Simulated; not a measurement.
# Timings for C6H19N3OZr: SVWN5 and B97M-V

C6H19N3OZr has 30 atoms, and is taken here as neutral and with spin multiplicity 3, which need not be its ground state. A run at the B97M-V/def2-SVP level (266 basis functions) needed 13 s, on 11 threads of an AMD EPYC 7R13 (Zen 3).

Neighbour distances include: Zr–O 1.95 Å, Zr–N 2.04 to 2.05 Å, Zr–C 2.97 to 3.00 Å, C–N 1.44 Å. Single points with forces, run with an electronic-structure code. Settings: unrestricted; no search from other starts; core potential.

| Method | Basis | Energy (hartree) | Dipole (D) | Wall time | Hardware |
| --- | --- | --- | --- | --- | --- |
| SVWN5 | def2-SVPD (389 functions) | −522.04830 | 1.73 | 6.0 s | 1 × NVIDIA H100 + 11 threads, AMD EPYC 7R13 (Zen 3) |
| B97M-V | def2-SVP (266 functions) | −526.17156 | 1.56 | 13 s | 11 threads, AMD EPYC 7R13 (Zen 3) |

No cost ratio is given, since the runs differ in hardware and settings.

The B97M-V/def2-SVP run was launched with `dft run in.yaml --threads 11 --pin off --events-out ev --progress --plain --max-ram 174080MiB --backend cpu`.

Times are wall-clock times, each measured once on a shared host, where other jobs can slow it. The times of the program are those of a development build of December 2026. The results hold for the settings shown, and need not be converged.
